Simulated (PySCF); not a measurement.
# C4H13NP2Si: results and run times by method

C4H13NP2Si (SMILES P[SiH](P)N1CCCC1) has 21 atoms, and is taken here as neutral and with spin multiplicity 1. An NMR calculation at the PBE0/pcSseg-1 level (222 basis functions) finished in 82 s in PySCF, on 1 thread of an Arm Neoverse N1. Every run below took under five minutes.

Neighbour distances include: Si–P 2.27 Å, Si–N 1.73 Å, C–N 1.45 to 1.46 Å, C–C 1.52 to 1.53 Å. NMR calculations, computed with PySCF 2.14.0 (with in-house routines). Settings: pcSseg-1 (222 functions); density fitting. Hardware for each run: 1 thread of an Arm Neoverse N1.

| Method | Mean C shielding (ppm) | Mean H shielding (ppm) | HOMO–LUMO gap (eV) | Wall time | Notes |
| --- | --- | --- | --- | --- | --- |
| PBE0 | 143.6 | 28.84 | 6.33 | 82 s | also field gradients |
| ωB97X-D | 144.2 | 29.02 | 9.93 | 1.8 min |  |

No ratio is drawn from the two times, since the runs differ in settings.

Times are wall-clock times, each measured once on a shared host, where other jobs can slow it. Results belong to these settings; their convergence is not shown here.
